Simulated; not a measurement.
C2H4Si at 11 levels of theory: results, times and hardware

C2H4Si (SMILES C1=C[SiH2]1) has 7 atoms, and is taken here as neutral and with spin multiplicity 1. A run at the CCSD(T)/def2-TZVPP level (160 basis functions) finished in 8.6 s, on 2 threads of an Intel Xeon at 2.7 GHz. Every run below took under a minute.

Neighbour distances: Si–C 1.81 Å, C–C 1.33 Å, Si–H 1.48 Å, C–H 1.08 Å. Single points, computed with an electronic-structure code. Hardware for each run: 2 threads of an Intel Xeon at 2.7 GHz.

Method        Basis                       Energy (hartree)  Correlation energy (hartree)  HOMO–LUMO gap (eV)  Dipole (D)  Wall time  Notes
LDA           def2-TZVPP (160 functions)  −366.16081        –                             4.83                –           1.2 s
BLYP-D4       def2-TZVPP (160 functions)  −368.03651        –                             5.00                –           2.0 s
B97M-V        def2-TZVPP (160 functions)  −367.99831        –                             5.60                –           9.5 s
r²SCAN-D4     def2-TZVPP (160 functions)  −367.99132        –                             5.46                0.51        3.6 s      also forces
CAM-B3LYP-D4  def2-TZVPP (160 functions)  −368.02775        –                             9.75                –           2.1 s
HSE06-D4      def2-TZVPP (160 functions)  −367.83743        –                             6.44                –           2.7 s
PBE0-D4       def2-TZVPP (160 functions)  −367.84911        –                             7.23                –           5.5 s
B2PLYP        def2-TZVPP (160 functions)  −367.87231        –                             –                   –           4.0 s      7 frozen orbitals
MP2           def2-QZVPP (304 functions)  −367.43204        −0.46343                      –                   –           14 s       7 frozen orbitals
RPA@PBE       def2-TZVPP (160 functions)  −367.67408        −0.75139                      –                   –           4.0 s      7 frozen orbitals
CCSD(T)       def2-TZVPP (160 functions)  −367.44288        −0.48678                      –                   –           8.6 s      7 frozen orbitals

On like hardware and at like settings, B2PLYP/def2-TZVPP took about 3.4 times as long as LDA/def2-TZVPP, RPA@PBE/def2-TZVPP about 3.4 times and CCSD(T)/def2-TZVPP about 7.4 times. No ratio to LDA/def2-TZVPP is drawn for r²SCAN-D4/def2-TZVPP or MP2/def2-QZVPP, since the runs differ in settings.

The CCSD(T)/def2-TZVPP run was launched with:
    dft run in.yaml --threads 2 --pin off --events-out ev --progress --plain --max-ram 4352MiB

Times are wall-clock times, each measured once on a shared host, where other jobs can slow it. The times of the program are those of a development build of December 2026. Unless noted, its times include a search for a lower state from other starts. Results belong to these settings; their convergence is not shown here.
